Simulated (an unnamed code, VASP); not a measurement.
# PtGeTe: PBEsol and r²SCAN

The system is a crystal of composition PtGeTe. A relaxation of cell and atoms at the r²SCAN+rVV10 level (6 atoms, 6×6×4 k mesh) took 46 min in VASP, with 1 MPI rank on an AMD EPYC (Zen 5).

Starting cell: 6 atoms, space group P6_3/mmc, edges of 4.475, 4.475 and 7.428 Å, angles of 90°, 90° and 120°, 21.47 Å³ per atom. Relaxation of cell and atoms, run with VASP 6.6.1. Settings: plane waves to 550 eV with PAW (Ge_d, Pt, Te); a 6×6×4 k mesh; no spin polarisation. r²SCAN+rVV10 took 46 min with 1 MPI rank on an AMD EPYC (Zen 5). Result: relaxed volume 21.98 Å³/atom, no gap.

The time of r²SCAN+rVV10 includes a first relaxation with PBE, which took 11 min.

Starting cell: 6 atoms, space group P6_3/mmc, edges of 3.961, 3.961 and 9.176 Å, angles of 90°, 90° and 120°, 20.78 Å³ per atom. Relaxation of cell and atoms, computed with the unnamed code. Settings: plane waves to 420 eV with PAW; a 6×6×2 k mesh; no spin polarisation; PBEsol. Result: relaxed volume 21.47 Å³/atom, no gap.

Each step of the r²SCAN+rVV10 run was launched with `mpirun -np 1 vasp_std > vasp.out`.

Times are wall-clock times, each measured once on a shared host, where other jobs can slow it. The unnamed code was a development build of December 2026. Results belong to these settings; their convergence is not shown here.
